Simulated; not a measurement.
# Timings for Be32AgS32: PBEsol and HSE06

The system is a supercell of composition Be32AgS32 with a charge of +1 per cell. A run at the HSE06 level (65 atoms, 1×1×1 shifted k mesh) finished in 14 s, on one NVIDIA GB300 GPU and 8 threads of an Arm Neoverse V2. Every run below took under a minute.

Cell: 65 atoms, edges of 9.676 Å, angles of 90°, 13.94 Å³ per atom. Single point with forces, populations and analysis of states, computed with an electronic-structure code. Settings: plane waves to 420 eV with PAW; a 1×1×1 shifted k mesh; no spin polarisation; symmetry off. HSE06 took 14 s on one NVIDIA GB300 GPU and 8 threads of an Arm Neoverse V2. Result: largest force 0.091 eV/Å.

At one k point in this cell, the results of HSE06 may be off.

Starting cell: 65 atoms, edges of 9.676 Å, angles of 90°, 13.94 Å³ per atom. Its atoms' positions may differ from those above. Relaxation of the atoms, computed with an electronic-structure code. Further output: populations. Settings: plane waves to 420 eV with PAW; a 1×1×1 shifted k mesh; no spin polarisation; symmetry off. PBEsol took 4.2 s on one NVIDIA GB300 GPU and 8 threads of an Arm Neoverse V2. Result: gap 3.34 eV.

The HSE06 run was launched with `dft run in.yaml --threads 8 --pin off --max-ram 118750MiB --runs-dir r --events-out ev --progress --plain --backend cuda --devices 0,`.

Each time is the wall time of a single run on a host shared with other jobs, which makes it rough. Other jobs may have used the GPU too. The times of the program are those of a development build of December 2026. Gaps lie between the cell's highest filled and lowest empty level on the k mesh. Results belong to these settings; their convergence is not shown here.
